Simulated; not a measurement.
# What PBE and RPA@PBE cost for Zn3H12O3

Zn3H12O3 has 18 atoms, and is taken here as neutral and with spin multiplicity 1. A run at the RPA@PBE/def2-TZVP level (309 basis functions) needed 9.5 s, on 4 threads of an Intel Xeon 6975P-C (Granite Rapids), building on an earlier run. Every run below took under a minute.

Neighbour distances: Zn–H 1.58 Å, O–H 0.98 Å. No bond of normal length joins its 6 pieces, which come within 2.35 Å. Single points, run with an electronic-structure code. Settings: no search from other starts. Each run used 4 threads of an Intel Xeon 6975P-C (Granite Rapids).

| Method | Basis | Energy (hartree) | Correlation energy (hartree) | HOMO–LUMO gap (eV) | Dipole (D) | Wall time | Notes |
| --- | --- | --- | --- | --- | --- | --- | --- |
| PBE-D4 | def2-TZVP (309 functions) | −5570.05980 | – | 4.58 | – | 2.7 s | started from an earlier run |
| B97M-V | def2-TZVP (309 functions) | −5569.99499 | – | 5.07 | – | 10 s | started from an earlier run |
| r²SCAN-D4 | def2-TZVP (309 functions) | −5570.96507 | – | 5.37 | – | 5.0 s | started from an earlier run |
| HF | 6-31G (132 functions) | −5563.84992 | – | 11.88 | – | 1.1 s |  |
| B3LYP-D4 | 6-31G (132 functions) | −5570.09910 | – | 5.95 | – | 2.7 s |  |
| PBE0-D4 | def2-TZVP (309 functions) | −5570.11942 | – | 6.54 | 0.03 | 12 s | started from an earlier run; also forces |
| ωB97X-V | def2-TZVP (309 functions) | −5570.53146 | – | 10.75 | – | 12 s | started from an earlier run |
| B2PLYP | def2-TZVP (309 functions) | −5570.02323 | – | – | – | 11 s | 30 frozen orbitals; started from an earlier run |
| MP2 | def2-TZVP (309 functions) | −5567.08983 | −2.09675 | – | – | 7.0 s | 30 frozen orbitals; started from an earlier run |
| RPA@PBE | def2-TZVP (309 functions) | −5567.78030 | −2.95215 | – | – | 9.5 s | 30 frozen orbitals; started from an earlier run |

At the same numerical settings on the same kind of machine, B3LYP-D4/6-31G took about 2.5 times as long as HF/6-31G. No ratio to HF/6-31G is drawn for the other higher levels, since the runs differ in settings.

The RPA@PBE/def2-TZVP run was launched with `dft run in.yaml --threads 4 --pin off --events-out ev --progress --plain --max-ram 4787MiB`.

Times are wall-clock times, each measured once on a host shared with other jobs, which makes it rough. The times of the program are those of a development build of December 2026. The results hold for the settings shown, and need not be converged.
